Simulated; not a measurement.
# Timings for CH8BNO: HF and r²SCAN

CH8BNO (SMILES [BH3-][NH2+]CO) has 12 atoms, and is taken here as neutral and with spin multiplicity 1. A run at the r²SCAN-D4/def2-SVP level (96 basis functions) took 1.6 s, on 2 threads of an Arm Neoverse V1. Every run below took under ten seconds.

Neighbour distances include: C–O 1.41 Å, C–N 1.45 Å, B–N 1.65 Å, O–H 0.96 Å. Single points, computed with an electronic-structure code. Hardware for each run: 2 threads of an Arm Neoverse V1.
- r²SCAN-D4 (def2-SVP, 96 functions; no search from other starts): 1.6 s; energy −197.46706 hartree
- HF (STO-3G, 28 functions): 0.12 s; energy −194.00359 hartree

No ratio is drawn from the two times, since the runs differ in settings.

The r²SCAN-D4/def2-SVP run was launched with `dft run input.yaml --threads 2 --pin off --max-ram 4350MiB --events-out events.jsonl --progress --plain --runs-dir runs`.

Times are wall-clock times, each measured once on a host shared with other jobs, which makes it rough. The times of the program are those of a development build of December 2026. Unless noted, its times include a search for a lower state from other starts. The results hold for the settings shown, and need not be converged.
